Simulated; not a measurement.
How long does CCSD(T) take for C2H4FN?

C2H4FN (SMILES N=CCF) has 8 atoms, and is taken here as neutral and with spin multiplicity 1. A run at the CCSD(T)/def2-TZVPP level (180 basis functions) took 53 s, on 2 threads of an Arm Neoverse V2. Every run below took under a minute.

Neighbour distances include: C–F 1.37 Å, C–N 1.26 Å, C–C 1.50 Å, N–H 1.02 Å. Single points, computed with an electronic-structure code. Each run used 2 threads of an Arm Neoverse V2.

Method     Basis                       Energy (hartree)  Correlation energy (hartree)  HOMO–LUMO gap (eV)  Dipole (D)  Wall time  Notes
LDA        def2-TZVPP (180 functions)  −231.46603        –                             4.72                –           1.0 s
revPBE-D4  def2-TZVPP (180 functions)  −233.22479        –                             4.92                –           1.7 s
B97M-V     def2-TZVPP (180 functions)  −233.23641        –                             5.76                –           8.5 s
r²SCAN-D4  def2-TZVPP (180 functions)  −233.16109        –                             5.43                2.53        4.2 s      also forces
HSE06-D4   def2-TZVPP (180 functions)  −233.01779        –                             6.79                –           2.4 s
PBE0-D4    def2-TZVPP (180 functions)  −233.02938        –                             7.59                –           2.3 s
ωB97X-V    def2-TZVPP (180 functions)  −233.20618        –                             12.48               –           6.5 s
PBE-QIDH   def2-TZVPP (180 functions)  −232.99199        –                             –                   –           4.1 s      4 frozen orbitals
MP2        def2-QZVPP (348 functions)  −232.87030        −0.83809                      –                   –           16 s       4 frozen orbitals
RPA@PBE    def2-TZVPP (180 functions)  −233.20888        −1.23094                      –                   –           4.3 s      4 frozen orbitals
CCSD(T)    def2-TZVPP (180 functions)  −232.85469        −0.83296                      –                   –           53 s       4 frozen orbitals

On like hardware and at like settings, PBE-QIDH/def2-TZVPP took about 4.1 times as long as LDA/def2-TZVPP, RPA@PBE/def2-TZVPP about 4.3 times and CCSD(T)/def2-TZVPP about 53 times. No ratio to LDA/def2-TZVPP is drawn for r²SCAN-D4/def2-TZVPP or MP2/def2-QZVPP, since the runs differ in settings.

The CCSD(T)/def2-TZVPP run was launched with:
    dft run in.yaml --threads 2 --pin off --events-out ev --progress --plain --max-ram 4352MiB

Each time is the wall time of a single run on a shared host, where other jobs can slow it. The times of the program are those of a development build of December 2026. Unless noted, its times include a search for a lower state from other starts. Results belong to these settings; their convergence is not shown here.
